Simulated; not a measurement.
# What PBE and B3LYP cost for GaH5O2

GaH5O2 has 8 atoms, and is taken here as neutral and with spin multiplicity 1. A geometry optimisation at the B3LYP-D4/def2-SVP level (85 basis functions) needed 21 s, on 2 threads of an Intel Xeon 6975P-C (Granite Rapids).

Neighbour distances at the start: Ga–O 1.78 to 1.79 Å, Ga–H 1.55 Å, O–H 0.96 to 0.97 Å, H–H 0.72 Å. No bond of normal length joins GaH3O2 and H2, which come within 2.22 Å. Geometry optimisation, run with an electronic-structure code. Settings: def2-SVP (85 functions). B3LYP-D4 took 21 s on 2 threads of an Intel Xeon 6975P-C (Granite Rapids). Result: energy −2078.02089 hartree, dipole 1.61 D.

Neighbour distances at the start: Ga–O 1.80 to 1.81 Å, Ga–H 1.56 Å, O–H 0.97 to 0.98 Å, H–H 0.72 Å. No bond of normal length joins GaH3O2 and H2, which come within 2.22 Å. Geometry optimisation, run with an electronic-structure code. Settings: def2-SVP (85 functions). PBE took 26 s on 2 threads of an Arm Neoverse V2. Result: energy −2077.49945 hartree, dipole 2.11 D.

The B3LYP-D4 run was launched with `dft run input.yaml --threads 2 --pin off --max-ram 3072MiB --backend cpu --events-out ev --progress --plain --runs-dir out`.

Times are wall-clock times, each measured once on a shared host, where other jobs can slow it. The program was a development build of December 2026, and later builds may differ in speed. Unless noted, its times include a search for a lower state from other starts. The results hold for the settings shown, and need not be converged.
